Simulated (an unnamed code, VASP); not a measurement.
# The cost of calculations on CeSb

The system is a crystal of composition CeSb. A run at the r²SCAN level (2 atoms, 10×10×8 k mesh) took 36 s in the unnamed code, on 2 threads of an Arm Neoverse V2.

Starting cell: 2 atoms, space group P-6m2, edges of 4.246, 4.246 and 4.144 Å, angles of 90°, 90° and 120°, 32.36 Å³ per atom. Relaxation of cell and atoms, computed with VASP 6.6.1. Further output: populations. Settings: plane waves to 500 eV with PAW (Ce, Sb); a 6×6×6 k mesh; spin-polarised; PBE. Result: relaxed volume 33.32 Å³/atom, no gap, net moment 0.96 μB.

Another cell: 2 atoms, space group P-6m2, edges of 4.410, 4.410 and 4.089 Å, angles of 90°, 90° and 120°, 34.43 Å³ per atom. Single point with forces and stress, computed with the unnamed code. Settings: plane waves to 500 eV with PAW; a 10×10×8 k mesh; no spin polarisation. r²SCAN took 36 s on 2 threads of an Arm Neoverse V2. Result: no gap, pressure −2.5 GPa.

The r²SCAN run was launched with `dft run input.yaml --threads 2 --pin off --max-ram 2662MiB --backend cpu --events-out ev --progress --plain --runs-dir out`.

Times are wall-clock times, each measured once on a shared host, where other jobs can slow it. The unnamed code was a development build of December 2026, and later builds may differ in speed. Some runs may not have reached the lowest state. The results hold for the settings shown, and need not be converged.
